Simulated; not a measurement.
# C4H9ClO at 9 levels of theory: results, times and hardware

C4H9ClO has 15 atoms, and is taken here with a charge of +1 and with spin multiplicity 2. A run at the CCSD(T)/def2-TZVPP level (323 basis functions) needed 55 s, on one NVIDIA H100 GPU and 2 threads of an AMD EPYC 7R13 (Zen 3). Every run below took under five minutes.

Neighbour distances: C–Cl 1.78 Å, C–O 1.40 to 1.41 Å, C–C 1.51 to 1.52 Å, C–H 1.09 to 1.10 Å. Single points, run with an electronic-structure code. Settings: unrestricted. Hardware for each run: one NVIDIA H100 GPU and 2 threads of an AMD EPYC 7R13 (Zen 3).

| Method | Basis | Energy (hartree) | Correlation energy (hartree) | Wall time | Notes |
| --- | --- | --- | --- | --- | --- |
| PBE-D4 | def2-TZVPP (323 functions) | −692.54425 | – | 7.5 s |  |
| r²SCAN-D4 | def2-TZVPP (323 functions) | −692.85337 | – | 7.0 s |  |
| B3LYP-D4 | def2-TZVPP (323 functions) | −693.04746 | – | 5.5 s |  |
| PBE0-D4 | def2-TZVPP (323 functions) | −692.59059 | – | 4.8 s |  |
| ωB97M-V | def2-TZVPP (323 functions) | −692.86199 | – | 7.0 s |  |
| B2PLYP | def2-TZVPP (323 functions) | −692.66747 | – | 5.5 s | 10 frozen orbitals |
| MP2 | def2-QZVPP (625 functions) | −692.00689 | −1.14323 | 28 s | 10 frozen orbitals |
| CCSD(T) | def2-TZVPP (323 functions) | −692.02930 | −1.18932 | 55 s | 10 frozen orbitals |

No ratio to PBE-D4/def2-TZVPP is drawn for the higher levels, because of different settings or searches for a lower state.

Neighbour distances: C–Cl 1.78 Å, C–O 1.40 to 1.41 Å, C–C 1.51 to 1.52 Å, C–H 1.09 to 1.10 Å. Single point, computed with an electronic-structure code. Settings: def2-mTZVP (149 functions); unrestricted. RPA@PBE (10 frozen orbitals) took 74 s on 1 thread of an Arm Neoverse V1. Result: energy −692.15321 hartree, correlation energy −1.45367 hartree.

The CCSD(T)/def2-TZVPP run was launched with `dft run in.yaml --threads 2 --pin off --events-out ev --progress --plain --max-ram 22528MiB --backend cuda --devices 0, --max-vram 18GiB`.

Each time is the wall time of a single run on a host shared with other jobs, which makes it rough. Other jobs may have used the GPU too. The times of the program are those of a development build of December 2026. Unless noted, its times include a search for a lower state from other starts. The results hold for the settings shown, and need not be converged.
